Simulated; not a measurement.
# CH16Ge2OSi7: results and run times by method

CH16Ge2OSi7 has 27 atoms, and is taken here as neutral and with spin multiplicity 1. A run at the CCSD(T)/def2-TZVP level (458 basis functions) took 5.9 min, on one NVIDIA H100 GPU and 5 threads of an AMD EPYC 7R13 (Zen 3).

Neighbour distances include: Ge–Ge 2.47 Å, Ge–Si 2.39 to 2.40 Å, Ge–O 1.79 Å, Si–Si 2.35 Å. Single points, run with an electronic-structure code. Each one ran with one NVIDIA H100 GPU and 5 threads of an AMD EPYC 7R13 (Zen 3).

| Method | Basis | Energy (hartree) | Dipole (D) | Wall time | Notes |
| --- | --- | --- | --- | --- | --- |
| LDA | def2-TZVPP | −6288.23349 | 0.72 | 12 s | also forces |
| PBE-D4 | def2-TZVPP | −6301.85374 | 0.66 | 13 s | also forces |
| B97M-V | def2-TZVPP | −6302.32429 | 0.67 | 24 s | also forces |
| r²SCAN-D4 | def2-TZVPP | −6303.38348 | 0.71 | 19 s | also forces |
| B3LYP-D4 | def2-TZVPP | −6303.92668 | 0.76 | 20 s | also forces |
| PBE0-D4 | def2-TZVPP | −6302.17164 | 0.77 | 33 s | also forces |
| ωB97M-V | def2-TZVPP | −6303.17073 | 0.80 | 25 s | also forces |
| B2PLYP | def2-TZVPP | −6301.93150 | – | 19 s |  |
| MP2 | def2-TZVPP | −6297.27228 | – | 12 s |  |
| CCSD(T) | def2-TZVP (458 functions) | −6297.42908 | – | 5.9 min |  |

No ratio to PBE-D4/def2-TZVPP is drawn for the higher levels, because of different settings or a GPU on a shared host.

Each time is the wall time of a single run on a host shared with other jobs, which makes it rough. Other jobs may have used the GPU too. The program was a development build of December 2026, and later builds may differ in speed. Unless noted, its times include a search for a lower state from other starts. The results hold for the settings shown, and need not be converged.
